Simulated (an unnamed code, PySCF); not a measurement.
# Timings for C5H5FO: r²SCAN, CCSD(T) and more

C5H5FO (SMILES O=CC=CC=CF) has 12 atoms, and is taken here as neutral and with spin multiplicity 1. A run at the CCSD(T)/def2-SVP level (123 basis functions) needed 11 s in the unnamed code, on 2 threads of an Intel Xeon 6975P-C (Granite Rapids).

Neighbour distances: C–F 1.32 Å, C–O 1.21 Å, C–C 1.34 to 1.46 Å, C–H 1.09 to 1.12 Å. Single points, computed with the unnamed code. Each one ran with 2 threads of an Intel Xeon 6975P-C (Granite Rapids).

| Method | Basis | Energy (hartree) | Correlation energy (hartree) | Wall time | Notes |
| --- | --- | --- | --- | --- | --- |
| MP2 | def2-TZVPP (287 functions) | −367.90955 | −1.25933 | 6.6 s | 7 frozen orbitals |
| CCSD(T) | def2-SVP (123 functions) | −367.30881 | −1.09141 | 11 s | 7 frozen orbitals |

No cost ratio is given, since the runs differ in settings.

Another geometry was used too. Neighbour distances: C–F 1.33 Å, C–O 1.21 Å, C–C 1.33 to 1.46 Å, C–H 1.08 to 1.10 Å. NMR calculation, run with PySCF 2.14.0 (with in-house routines). Settings: pcSseg-1 (144 functions); density fitting; PBE0. Result: mean C shielding 35.5 ppm, mean H shielding 24.08 ppm, HOMO–LUMO gap 5.10 eV.

Another geometry was used too. Neighbour distances: C–F 1.33 Å, C–O 1.21 Å, C–C 1.33 to 1.46 Å, C–H 1.08 to 1.11 Å. Single point, computed with the unnamed code. Settings: def2-SVP (123 functions); no search from other starts. r²SCAN-D4 took 1.3 s on 2 threads of an Intel Xeon 6975P-C (Granite Rapids). Result: energy −368.08114 hartree, HOMO–LUMO gap 2.99 eV.

The CCSD(T)/def2-SVP run was launched with `dft run input.yaml --threads 2 --pin off --max-ram 5220MiB --events-out events.jsonl --progress --plain --runs-dir runs`.

Times are wall-clock times, each measured once on a host shared with other jobs, which makes it rough. The unnamed code was a development build of December 2026, and later builds may differ in speed. Unless noted, its times include a search for a lower state from other starts. The results hold for the settings shown, and need not be converged.
